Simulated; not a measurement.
How long does r²SCAN take for ReGa3?

The system is a crystal of composition ReGa3. A run at the r²SCAN level (16 atoms, 5×5×5 k mesh) finished in 2.0 min, on 1 thread of an Arm Neoverse V2.

Cell: 16 atoms, space group P4_2/mnm, edges of 6.476, 6.476 and 7.028 Å, angles of 90°, 18.42 Å³ per atom. Single points with forces and stress, computed with an electronic-structure code. Settings: no spin polarisation.

Method  Basis        k mesh  Gap (eV)  Pressure (GPa)  Largest force (eV/Å)  Wall time  Hardware                    Notes
PBE     PAW, 420 eV  4×4×4   none      3.2             0.243                 12 s       4 threads, Arm Neoverse V1
r²SCAN  PAW, 500 eV  5×5×5   none      −0.2            0.087                 2.0 min    1 thread, Arm Neoverse V2   also populations and field gradients

No cost ratio is given, since the runs differ in hardware and settings.

Starting cell: 16 atoms, space group P4_2/mnm, edges of 6.531, 6.531 and 7.097 Å, angles of 90°, 18.92 Å³ per atom. Relaxation of cell and atoms, run with an electronic-structure code. Settings: plane waves to 500 eV with PAW; a 6×6×6 k mesh; no spin polarisation. r²SCAN took 4.9 min on 4 threads of an Arm Neoverse V1. Result: relaxed volume 18.39 Å³/atom, no gap.

The r²SCAN (single point) run was launched with:
    dft run input.yaml --threads 1 --pin off --max-ram 2560MiB --backend cpu --events-out ev --progress --plain --runs-dir out

Each time is the wall time of a single run on a shared host, where other jobs can slow it. The program was a development build of December 2026, and later builds may differ in speed. The results hold for the settings shown, and need not be converged.
